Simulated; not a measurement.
Tl3: results and run times by method

Tl3 has 3 atoms, and is taken here with a charge of −1 and with spin multiplicity 5, which need not be its ground state. A run at the RPA@PBE/def2-TZVPD level (168 basis functions) needed 7.0 s, on 4 threads of an Arm Neoverse V1, building on an earlier run. Every run below took under a minute.

Neighbour distances: Tl–Tl 3.27 Å. Single points, run with an electronic-structure code. Settings: def2-TZVPD (168 functions); unrestricted; no search from other starts; core potential; started from an earlier run. Each one ran with 4 threads of an Arm Neoverse V1.

Method      Energy (hartree)  Correlation energy (hartree)  Wall time  Notes
PBE-D4      −517.75425        –                             3.0 s
revPBE-D4   −517.89770        –                             3.2 s
r²SCAN-D4   −517.88114        –                             7.5 s
PBE0-D4     −517.63801        –                             6.0 s
r²SCANh-D4  −517.80934        –                             8.0 s
ωB97M-V     −517.37736        –                             46 s
PBE-QIDH    −516.95418        –                             7.5 s      12 frozen orbitals
MP2         −515.72745        −1.10952                      4.7 s      12 frozen orbitals
RPA@PBE     −515.94557        −1.37787                      7.0 s      12 frozen orbitals

No ratio to PBE-D4 is drawn for the higher levels, because of a start from an earlier run. The highest filled level lies above zero in at least one run, where the extra charge is then held only by the finite basis.

The RPA@PBE run was launched with:
    dft run in.yaml --threads 4 --pin off --events-out ev --progress --plain --max-ram 3916MiB

Times are wall-clock times, each measured once on a shared host, where other jobs can slow it. The program was a development build of December 2026, and later builds may differ in speed. Results belong to these settings; their convergence is not shown here.
